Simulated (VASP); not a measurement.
# The cost of calculations on Mg2Zn2O4

The system is an interface cell of composition Mg2Zn2O4. A run at the HSE06 level (8 atoms, 4×4×1 k mesh) took 15 min in VASP, with 1 MPI rank on an AMD EPYC (Zen 3).

Cell: 8 atoms, edges of 3.230, 3.230 and 10.387 Å, angles of 90°, 90° and 120°. Single points with forces and stress, computed with VASP 6.6.1. Settings: plane waves to 520 eV with PAW (Mg, O, Zn); no spin polarisation. Each run used 1 MPI rank on an AMD EPYC (Zen 3).

| Method | k mesh | Gap (eV) | Largest force (eV/Å) | Wall time | Notes |
| --- | --- | --- | --- | --- | --- |
| PBEsol | 6×6×2 | 1.52 | 0.066 | 77 s | also fields on a grid |
| HSE06 | 4×4×1 | 3.32 | 0.197 | 15 min |  |

No cost ratio is given, since the runs differ in settings. The time of HSE06 includes a first step with PBE, which took 19 s.

Each step of the HSE06 run was launched with `mpirun -np 1 vasp_std > vasp.out`.

Each time is the wall time of a single run on a host shared with other jobs, which makes it rough. Gaps lie between the cell's highest filled and lowest empty level on the k mesh. The results hold for the settings shown, and need not be converged.
